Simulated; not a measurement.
# The cost of calculations on BSiH5S

BSiH5S (SMILES [SiH3]BS) has 8 atoms, and is taken here as neutral and with spin multiplicity 1. A run at the CCSD(T)/def2-TZVPP level (185 basis functions) finished in 32 s, on 2 threads of an Arm Neoverse V1. Every run below took under a minute.

Neighbour distances include: B–S 1.76 Å, B–Si 2.01 Å, S–H 1.35 Å, Si–H 1.49 Å. Single points, run with an electronic-structure code. Each run used 2 threads of an Arm Neoverse V1.

| Method | Basis | Energy (hartree) | Correlation energy (hartree) | HOMO–LUMO gap (eV) | Dipole (D) | Wall time | Notes |
| --- | --- | --- | --- | --- | --- | --- | --- |
| BLYP-D4 | def2-TZVPP (185 functions) | −715.55734 | – | 4.53 | – | 2.0 s |  |
| revPBE-D4 | def2-TZVPP (185 functions) | −715.44958 | – | 4.49 | – | 2.1 s |  |
| B97M-V | def2-TZVPP (185 functions) | −715.41065 | – | 5.00 | – | 10 s |  |
| r²SCAN-D4 | def2-TZVPP (185 functions) | −715.49946 | – | 4.95 | 1.38 | 4.9 s | also forces |
| HSE06-D4 | def2-TZVPP (185 functions) | −715.25859 | – | 5.80 | – | 2.9 s |  |
| PBE0-D4 | def2-TZVPP (185 functions) | −715.27542 | – | 6.58 | – | 2.6 s |  |
| r²SCAN0-D4 | def2-TZVPP (185 functions) | −715.49130 | – | 6.89 | – | 5.5 s |  |
| PBE-QIDH | def2-TZVPP (185 functions) | −715.09473 | – | – | – | 4.8 s | 11 frozen orbitals |
| MP2 | def2-QZVPP (347 functions) | −714.55892 | −0.44046 | – | – | 15 s | 11 frozen orbitals |
| RPA@PBE | def2-TZVPP (185 functions) | −714.82913 | −0.77424 | – | – | 4.0 s | 11 frozen orbitals |
| CCSD(T) | def2-TZVPP (185 functions) | −714.57902 | −0.48182 | – | – | 32 s | 11 frozen orbitals |

On like hardware and at like settings, PBE-QIDH/def2-TZVPP took about 2.4 times as long as BLYP-D4/def2-TZVPP, RPA@PBE/def2-TZVPP about 2.0 times and CCSD(T)/def2-TZVPP about 16 times. No ratio to BLYP-D4/def2-TZVPP is drawn for r²SCAN-D4/def2-TZVPP or MP2/def2-QZVPP, since the runs differ in settings.

The CCSD(T)/def2-TZVPP run was launched with `dft run in.yaml --threads 2 --pin off --events-out ev --progress --plain --max-ram 4352MiB`.

Times are wall-clock times, each measured once on a host shared with other jobs, which makes it rough. The times of the program are those of a development build of December 2026. Unless noted, its times include a search for a lower state from other starts. The results hold for the settings shown, and need not be converged.
